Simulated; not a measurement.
# Timings for MgZnF2: PBE, CCSD(T) and more

MgZnF2 has 4 atoms, and is taken here as neutral and with spin multiplicity 1. A run at the CCSD(T)/def2-TZVPP level (158 basis functions) took 38 s, on 2 threads of an Intel Xeon Platinum 8375C (Ice Lake). Every run below took under a minute.

Neighbour distances: Mg–Zn 2.54 Å, Zn–F 1.78 Å, Mg–F 1.75 Å. Single points, run with an electronic-structure code. Settings: def2-TZVPP (158 functions). Each run used 2 threads of an Intel Xeon Platinum 8375C (Ice Lake).
- PBE-D4: 1.4 s; energy −2178.79418 hartree
- r²SCAN-D4: 2.8 s; energy −2179.24673 hartree
- B3LYP-D4: 1.8 s; energy −2179.44667 hartree
- PBE0-D4: 1.8 s; energy −2178.82307 hartree, HOMO–LUMO gap 6.08 eV
- ωB97M-V: 5.5 s; energy −2179.21592 hartree
- CCSD(T) (12 frozen orbitals): 38 s; energy −2177.68538 hartree, correlation energy −1.19065 hartree

At the same numerical settings on the same kind of machine, r²SCAN-D4 took about 2.1 times as long as PBE-D4, ωB97M-V about 4.1 times and CCSD(T) about 28 times.

The CCSD(T) run was launched with `dft run in.yaml --threads 2 --pin off --events-out ev --progress --plain --max-ram 4352MiB`.

Each time is the wall time of a single run on a host shared with other jobs, which makes it rough. The times of the program are those of a development build of December 2026. Unless noted, its times include a search for a lower state from other starts. Results belong to these settings; their convergence is not shown here.
